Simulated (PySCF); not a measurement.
# C2H8B3N3O at 2 levels of theory: results, times and hardware

C2H8B3N3O (SMILES CB1NBNBN1C=O) has 17 atoms, and is taken here as neutral and with spin multiplicity 1. A TDDFT calculation at the PBE0/def2-SVPD level (247 basis functions) took 48 s in PySCF, on 1 thread of an Arm Neoverse V2.

Neighbour distances include: C–O 1.20 Å, C–N 1.38 Å, B–N 1.41 to 1.45 Å, B–C 1.59 Å. TDDFT calculations with polarisability, computed with PySCF 2.14.0 (with in-house routines). Settings: density fitting. Each run used 1 thread of an Arm Neoverse V2.

| Method | Basis | Lowest singlet excitation (eV) | HOMO–LUMO gap (eV) | Wall time | Notes |
| --- | --- | --- | --- | --- | --- |
| revPBE | ANO-RCC-VDZP (166 functions) | 4.18 | 4.06 | 2.0 min | 1 singlet |
| PBE0 | def2-SVPD (247 functions) | 4.75 | 6.67 | 48 s | 6 singlets and 2 triplets |

No ratio is drawn from the two times, since the runs differ in settings.

Each time is the wall time of a single run on a host shared with other jobs, which makes it rough. Results belong to these settings; their convergence is not shown here.
